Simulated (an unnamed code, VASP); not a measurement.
# The cost of calculations on AgBiSe2

The system is a crystal of composition AgBiSe2. A run at the HSE06 level (4 atoms, 4×4×4 k mesh) finished in 34 s in the unnamed code, on 4 threads of an Arm Neoverse V1.

Cell: 4 atoms, space group R-3m, edges of 7.021 Å, angles of 34.6°, 24.87 Å³ per atom. Single points with forces, stress and fields on a grid, run with the unnamed code. Settings: no spin polarisation. Each run used 4 threads of an Arm Neoverse V1.

| Method | Basis | k mesh | Gap (eV) | Pressure (GPa) | Largest force (eV/Å) | Wall time |
| --- | --- | --- | --- | --- | --- | --- |
| r²SCAN | PAW, 500 eV | 6×6×6 | 0.58 | 0.0 | 0.001 | 6.7 s |
| HSE06 | PAW, 420 eV | 4×4×4 | 0.79 | −0.2 | 0.118 | 34 s |

No ratio is drawn from the two times, since the runs differ in settings.

Another cell: 4 atoms, space group R-3m, edges of 7.022 Å, angles of 34.5°, 24.77 Å³ per atom. Single points with forces and stress, computed with VASP 6.6.1. Settings: no spin polarisation.

| Method | Basis | k mesh | Gap (eV) | Pressure (GPa) | Largest force (eV/Å) | Hardware | Notes |
| --- | --- | --- | --- | --- | --- | --- | --- |
| PBE | PAW (Ag, Bi_d, Se), 520 eV | 8×8×8 | 0.26 | 0.4 | 0.653 | 1 MPI rank, Intel Xeon Platinum 8559C (Emerald Rapids) | also fields on a grid |
| r²SCAN | PAW (Ag, Bi_d, Se), 550 eV | 5×5×5 | 0.57 | −0.7 | 0.806 | 1 MPI rank, AMD EPYC 7R13 (Zen 3) |  |

The forces show that the atoms are well away from equilibrium.

The HSE06 run was launched with `dft run input.yaml --threads 4 --pin off --max-ram 3686MiB --backend cpu --events-out ev --progress --plain --runs-dir out`.

Each time is the wall time of a single run on a host shared with other jobs, which makes it rough. The times of the unnamed code are those of a development build of December 2026. Gaps are read on the k mesh, which can miss the band edges. The results hold for the settings shown, and need not be converged.
